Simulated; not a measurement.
# How long does CCSD(T) take for SnSiH8S?

SnSiH8S has 11 atoms, and is taken here as neutral and with spin multiplicity 1. A run at the CCSD(T)/def2-TZVPP level (246 basis functions) finished in 3.3 min, on 4 threads of an Intel Xeon at 2.5 GHz.

Neighbour distances: Sn–S 2.41 Å, Sn–H 1.70 to 1.71 Å, S–H 1.34 Å, Si–H 1.48 to 1.49 Å. No bond of normal length joins SnH4S and SiH4, which come within 3.14 Å. The geometry need not be a minimum. Single points, computed with an electronic-structure code. Settings: core potential. Each one ran with 4 threads of an Intel Xeon at 2.5 GHz.

| Method | Basis | Energy (hartree) | Correlation energy (hartree) | HOMO–LUMO gap (eV) | Wall time | Notes |
| --- | --- | --- | --- | --- | --- | --- |
| LDA | def2-TZVPP (246 functions) | −903.83357 | – | – | 4.0 s |  |
| PBE-D4 | def2-TZVPP (246 functions) | −906.45595 | – | – | 5.5 s |  |
| B97M-V | def2-TZVPP (246 functions) | −906.63051 | – | – | 16 s |  |
| r²SCAN-D4 | def2-TZVPP (246 functions) | −906.81934 | – | – | 8.0 s |  |
| B3LYP-D4 | def2-TZVPP (246 functions) | −906.93700 | – | – | 9.6 s |  |
| PBE0-D4 | def2-TZVPP (246 functions) | −906.53794 | – | 6.68 | 12 s |  |
| ωB97M-V | def2-TZVPP (246 functions) | −906.67477 | – | – | 23 s |  |
| B2PLYP | def2-TZVPP (246 functions) | −906.32700 | – | – | 17 s | 14 frozen orbitals |
| MP2 | def2-QZVPP (462 functions) | −905.41254 | −0.90535 | – | 58 s | 14 frozen orbitals |
| RPA@PBE | def2-TZVPP (246 functions) | −905.57795 | −1.14897 | – | 18 s | 14 frozen orbitals |
| CCSD(T) | def2-TZVPP (246 functions) | −905.23115 | −0.74666 | – | 3.3 min | 14 frozen orbitals |

With matching settings and hardware, B2PLYP/def2-TZVPP took about 3.1 times as long as PBE-D4/def2-TZVPP, RPA@PBE/def2-TZVPP about 3.2 times and CCSD(T)/def2-TZVPP about 36 times. No ratio to PBE-D4/def2-TZVPP is drawn for MP2/def2-QZVPP, since the runs differ in settings.

The CCSD(T)/def2-TZVPP run was launched with `dft run in.yaml --threads 4 --pin off --events-out ev --progress --plain --max-ram 9574MiB`.

Times are wall-clock times, each measured once on a host shared with other jobs, which makes it rough. The times of the program are those of a development build of December 2026. Unless noted, its times include a search for a lower state from other starts. Results belong to these settings; their convergence is not shown here.
